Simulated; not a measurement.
# CCl2Se at 11 levels of theory: results, times and hardware

CCl2Se (SMILES ClC(Cl)=[Se]) has 4 atoms, and is taken here as neutral and with spin multiplicity 1. A run at the CCSD(T)/def2-TZVPP level (163 basis functions) took 13 s, on 2 threads of an Arm Neoverse V1. Every run below took under a minute.

Neighbour distances: C–Se 1.75 Å, C–Cl 1.71 Å. Single points, run with an electronic-structure code. Each one ran with 2 threads of an Arm Neoverse V1.

| Method | Basis | Energy (hartree) | Correlation energy (hartree) | HOMO–LUMO gap (eV) | Dipole (D) | Wall time | Notes |
| --- | --- | --- | --- | --- | --- | --- | --- |
| LDA | def2-TZVPP (163 functions) | −3353.34800 | – | 1.95 | – | 1.1 s |  |
| revPBE-D4 | def2-TZVPP (163 functions) | −3359.71571 | – | 2.01 | – | 2.0 s |  |
| B97M-V | def2-TZVPP (163 functions) | −3359.39138 | – | 2.45 | – | 8.5 s |  |
| r²SCAN-D4 | def2-TZVPP (163 functions) | −3359.97935 | – | 2.26 | 0.78 | 5.5 s | also forces |
| HSE06-D4 | def2-TZVPP (163 functions) | −3359.42845 | – | 3.13 | – | 3.8 s |  |
| PBE0-D4 | def2-TZVPP (163 functions) | −3359.44236 | – | 3.90 | – | 3.7 s |  |
| ωB97X-V | def2-TZVPP (163 functions) | −3359.69217 | – | 8.24 | – | 8.0 s |  |
| PBE-QIDH | def2-TZVPP (163 functions) | −3358.94312 | – | – | – | 6.0 s | 20 frozen orbitals |
| MP2 | def2-QZVPP (286 functions) | −3357.93444 | −1.16268 | – | – | 18 s | 20 frozen orbitals |
| RPA@PBE | def2-TZVPP (163 functions) | −3357.89364 | −1.25348 | – | – | 4.3 s | 20 frozen orbitals |
| CCSD(T) | def2-TZVPP (163 functions) | −3357.57296 | −0.87556 | – | – | 13 s | 20 frozen orbitals |

On like hardware and at like settings, PBE-QIDH/def2-TZVPP took about 5.7 times as long as LDA/def2-TZVPP, RPA@PBE/def2-TZVPP about 4.1 times and CCSD(T)/def2-TZVPP about 12 times. No ratio to LDA/def2-TZVPP is drawn for r²SCAN-D4/def2-TZVPP or MP2/def2-QZVPP, since the runs differ in settings.

The CCSD(T)/def2-TZVPP run was launched with `dft run in.yaml --threads 2 --pin off --events-out ev --progress --plain --max-ram 4352MiB`.

Each time is the wall time of a single run on a host shared with other jobs, which makes it rough. The program was a development build of December 2026, and later builds may differ in speed. Unless noted, its times include a search for a lower state from other starts. The results hold for the settings shown, and need not be converged.
